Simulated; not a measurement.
# Timings for Ag5Pb2O6: PBE, r²SCAN and more

The system is a crystal of composition Ag5Pb2O6. A relaxation of cell and atoms at the r²SCAN level (13 atoms, 6×6×5 k mesh) took 56 s, on 4 threads of an AMD EPYC 9R14 (Zen 4).

Starting cell: 13 atoms, space group P-31m, edges of 5.941, 5.941 and 6.435 Å, angles of 90°, 90° and 120°, 15.13 Å³ per atom. Relaxations of cell and atoms, computed with an electronic-structure code. Settings: no spin polarisation.
- PBE (plane waves to 420 eV with PAW (an earlier set); 6×6×5 mesh): 47 s on 4 threads of an AMD EPYC 9R14 (Zen 4); relaxed volume 15.90 Å³/atom, no gap
- PBEsol (plane waves to 420 eV with PAW (an earlier set); 6×6×5 mesh): 36 s on 4 threads of an AMD EPYC 9R14 (Zen 4); relaxed volume 14.99 Å³/atom, no gap
- r²SCAN (plane waves to 500 eV with PAW (an earlier set); 6×6×5 mesh): 56 s on 4 threads of an AMD EPYC 9R14 (Zen 4); relaxed volume 15.25 Å³/atom, no gap
- r²SCAN (plane waves to 500 eV with PAW; 9×9×6 mesh; also fields on a grid): 6.5 min on 4 threads of an Intel Xeon at 2.5 GHz (Skylake/Cascade Lake); relaxed volume 15.24 Å³/atom, no gap

No ratio to PBE is drawn for r²SCAN (6×6×5 mesh) or r²SCAN (9×9×6 mesh), since the runs differ in hardware or settings.

The r²SCAN (6×6×5 mesh) run was launched with `dft run input.yaml --threads 4 --pin off --max-ram 10240MiB --backend cpu --events-out ev --progress --plain --runs-dir out`.

Times are wall-clock times, each measured once on a host shared with other jobs, which makes it rough. The times of the program are those of a development build of December 2026. The results hold for the settings shown, and need not be converged.
